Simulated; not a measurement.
# The cost of calculations on MgNSeS

MgNSeS has 4 atoms, and is taken here with a charge of +1 and with spin multiplicity 1. A run at the r²SCAN-D4/def2-SVP level (82 basis functions) needed 8.5 s, on 1 thread of an AMD EPYC (Zen 3).

Neighbour distances: Se–S 2.62 Å, Mg–Se 2.29 Å, N–S 1.42 Å. Single points, computed with an electronic-structure code. Hardware for each run: 1 thread of an AMD EPYC (Zen 3).
- r²SCAN-D4 (def2-SVP, 82 functions; no search from other starts): 8.5 s; energy −3053.64094 hartree
- HF (STO-3G, 41 functions): 1.9 s; energy −3017.34515 hartree

No ratio is drawn from the two times, since the runs differ in settings. A busy host probably lengthened the run of r²SCAN-D4/def2-SVP.

The r²SCAN-D4/def2-SVP run was launched with `dft run input.yaml --threads 1 --pin off --max-ram 2610MiB --events-out events.jsonl --progress --plain --runs-dir runs`.

Times are wall-clock times, each measured once on a host shared with other jobs, which makes it rough. The times of the program are those of a development build of December 2026. Unless noted, its times include a search for a lower state from other starts. Results belong to these settings; their convergence is not shown here.
